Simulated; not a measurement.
BSiNH5F3: results and run times by method

BSiNH5F3 has 11 atoms, and is taken here as neutral and with spin multiplicity 1. A geometry optimisation at the B3LYP-D4/6-31G* level (104 basis functions) finished in 77 s, on 2 threads of an AMD EPYC 7R43 (Zen 3).

Neighbour distances at the start include: Si–N 1.75 Å, B–F 1.32 to 1.33 Å, B–N 1.49 Å, Si–H 1.48 to 1.49 Å. No bond of normal length joins BSiNH4F2 and HF, which come within 2.25 Å. Geometry optimisation, computed with an electronic-structure code. Settings: 6-31G* (104 functions). B3LYP-D4 took 77 s on 2 threads of an AMD EPYC 7R43 (Zen 3). Result: energy −671.81312 hartree, dipole 3.44 D.

Neighbour distances at the start include: Si–N 1.75 Å, B–F 1.31 Å, B–N 1.48 Å, Si–H 1.47 to 1.48 Å. No bond of normal length joins BSiNH4F2 and HF, which come within 2.26 Å. Geometry optimisation, computed with an electronic-structure code. Settings: def2-SVP (113 functions). HF took 46 s on 2 threads of an Arm Neoverse V1. Result: energy −669.10168 hartree, dipole 3.07 D.

The B3LYP-D4/6-31G* run was launched with:
    dft run input.yaml --threads 2 --pin off --max-ram 3072MiB --backend cpu --events-out ev --progress --plain --runs-dir out

Each time is the wall time of a single run on a shared host, where other jobs can slow it. The program was a development build of December 2026, and later builds may differ in speed. Unless noted, its times include a search for a lower state from other starts. The results hold for the settings shown, and need not be converged.
